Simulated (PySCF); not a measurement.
Timings for C6H12Si: ωB97X-D and PBE0

C6H12Si (SMILES C1CC1C1C[SiH2]C1) has 19 atoms, and is taken here as neutral and with spin multiplicity 1. An NMR calculation at the PBE0/pcSseg-1 level (186 basis functions) finished in 34 s in PySCF, on 1 thread of an Arm Neoverse V1. Every run below took under a minute.

Neighbour distances: Si–C 1.91 Å, C–C 1.50 to 1.55 Å, Si–H 1.46 Å, C–H 1.08 to 1.09 Å. NMR calculations, computed with PySCF 2.14.0 (with in-house routines). Settings: density fitting. Each one ran with 1 thread of an Arm Neoverse V1.

Method   Basis                     Mean C shielding (ppm)  Mean H shielding (ppm)  HOMO–LUMO gap (eV)  Wall time  Notes
PBE0     pcSseg-1 (186 functions)  167.6                   30.16                   8.25                34 s       also field gradients and fields on a grid
ωB97X-D  6-31G (91 functions)      182.8                   31.52                   12.03               13 s

No cost ratio is given, since the runs differ in settings.

Times are wall-clock times, each measured once on a host shared with other jobs, which makes it rough. The results hold for the settings shown, and need not be converged.
